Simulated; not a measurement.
The cost of calculations on CaH2

The system is a crystal of composition CaH2. A run at the G₀W₀@PBE level (3 atoms, 4×4×4 k mesh) took 24 s, on 2 threads of an Arm Neoverse V2. Every run below took under a minute.

Cell: 3 atoms, space group Fm-3m, edges of 3.828 Å, angles of 60°, 13.23 Å³ per atom. Single points, computed with an electronic-structure code. Settings: no spin polarisation.

Method    Basis                               k mesh  Gap (eV)  Pressure (GPa)  Correlation energy (eV/atom)  Wall time  Hardware                                            Notes
PBE       PAW, 420 eV                         8×8×8   0.19      0.3             –                             0.77 s     2 threads, Arm Neoverse V2                          also forces, stress, bands on a path and fields on a grid
r²SCAN    PAW, 500 eV                         8×8×8   0.56      0.0             –                             1.3 s      2 threads, Arm Neoverse V2                          also forces, stress and bands on a path
HSE06     PAW, 420 eV                         4×4×4   1.08      0.2             –                             4.6 s      4 threads, Arm Neoverse N1                          also forces and stress
HSE06     PAW, 420 eV                         6×6×6   1.08      0.2             –                             16 s       2 threads, Arm Neoverse V2                          also forces, stress, bands on a path and fields on a grid
PBE0      PAW, 420 eV                         6×6×6   1.75      0.2             –                             15 s       2 threads, Arm Neoverse V2                          also forces, stress and bands on a path
RPA@PBE   norm-conserving potentials, 980 eV  4×4×4   –         –               −6.300                        31 s       1 × NVIDIA H100 + 2 threads, AMD EPYC 7R13 (Zen 3)  response to 233 eV, extrapolated
G₀W₀@PBE  PAW, 420 eV                         4×4×4   2.14      –               –                             24 s       2 threads, Arm Neoverse V2                          293 empty bands; screening to 220 eV; contour deformation

No ratio to PBE is drawn for the higher levels, since the runs differ in hardware or settings. The 2.14 eV of G₀W₀@PBE is a quasiparticle gap; its starting point has 0.19 eV.

The starting cell is the same as above. Relaxation of cell and atoms, computed with an electronic-structure code. Settings: plane waves to 420 eV with PAW; a 6×6×6 k mesh; no spin polarisation. HSE06 took 26 s on 2 threads of an Arm Neoverse V2. Result: relaxed volume 13.28 Å³/atom, gap 1.09 eV.

Starting cell: 3 atoms, space group Fm-3m, edges of 3.838 Å, angles of 60°, 13.33 Å³ per atom. Relaxations of cell and atoms, run with an electronic-structure code. Settings: an 8×8×8 k mesh; no spin polarisation. Each one ran with 2 threads of an Arm Neoverse V2.

Method  Basis        Relaxed volume (Å³/atom)  Gap (eV)  Wall time  Notes
LDA     PAW, 420 eV  12.40                     none      1.7 s
r²SCAN  PAW, 500 eV  13.23                     0.56      3.5 s      also fields on a grid

No cost ratio is given, since the runs differ in settings.

The G₀W₀@PBE run was launched with:
    dft run input.yaml --threads 2 --pin off --max-ram 2211MiB --backend cpu --events-out ev --progress --plain --runs-dir out

Times are wall-clock times, each measured once on a shared host, where other jobs can slow it. Other jobs may have used the GPU too. The times of the program are those of a development build of December 2026. Gaps are read on the k mesh, which can miss the band edges. Results belong to these settings; their convergence is not shown here.
